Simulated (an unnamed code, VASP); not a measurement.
# Y3NbO: results and run times by method

The system is a crystal of composition Y3NbO. A run at the r²SCAN+SOC level (5 atoms, 4×4×4 k mesh) finished in 29 min in VASP, with 1 MPI rank on an AMD EPYC (Zen 5).

Starting cell: 5 atoms, space group Pm-3m, edges of 4.402 Å, angles of 90°, 17.06 Å³ per atom. Relaxation of cell and atoms, computed with the unnamed code. Settings: plane waves to 420 eV with PAW; a 4×4×4 k mesh; no spin polarisation; PBE. Result: relaxed volume 30.55 Å³/atom, no gap.

Another cell: 5 atoms, space group Pm-3m, edges of 4.760 Å, angles of 90°, 21.57 Å³ per atom. Single point with populations, run with VASP 6.6.1. Settings: plane waves to 660 eV with PAW (Nb_sv, O, Y_sv); a 4×4×4 k mesh; noncollinear spin. r²SCAN+SOC took 29 min with 1 MPI rank on an AMD EPYC (Zen 5). Result: pressure −0.1 GPa.

The time of r²SCAN+SOC includes a first step with PBE, which took 7.1 min.

Each step of the r²SCAN+SOC run was launched with `mpirun -np 1 vasp_ncl > vasp.out`.

Each time is the wall time of a single run on a host shared with other jobs, which makes it rough. The results hold for the settings shown, and need not be converged.
